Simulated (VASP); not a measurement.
# GdSeBr at 2 levels of theory: results, times and hardware

The system is a slab of composition GdSeBr. A run at the r²SCAN level (3 atoms, 6×6×1 k mesh) took 94 min in VASP, with 1 MPI rank on an Intel Xeon.

Cell: 3 atoms, edges of 4.162, 4.162 and 32.000 Å, angles of 90°, 90° and 120°. Single points with forces, stress, populations and fields on a grid, computed with VASP 6.6.1. Settings: a 6×6×1 k mesh; spin-polarised.

| Method | Basis | Gap (eV) | Largest force (eV/Å) | Net moment (μB) | Wall time | Hardware | Notes |
| --- | --- | --- | --- | --- | --- | --- | --- |
| PBE-D3(BJ)+U | PAW (Br, Gd, Se), 520 eV | 2.93 | 0.017 | 7.00 | 6.7 min | 1 MPI rank, AMD EPYC 9R45 (Zen 5) | U = 6 eV on Gd |
| r²SCAN | PAW (Br, Gd, Se), 800 eV | 3.06 | 0.118 | 7.00 | 94 min | 1 MPI rank, Intel Xeon |  |

No ratio is drawn from the two times, since the runs differ in hardware and settings. The time of r²SCAN includes a first step with PBE, which took 43 min.

Each step of the r²SCAN run was launched with `mpirun -np 1 vasp_std > vasp.out`.

Each time is the wall time of a single run on a shared host, where other jobs can slow it. Gaps lie between the cell's highest filled and lowest empty level on the k mesh. The results hold for the settings shown, and need not be converged.
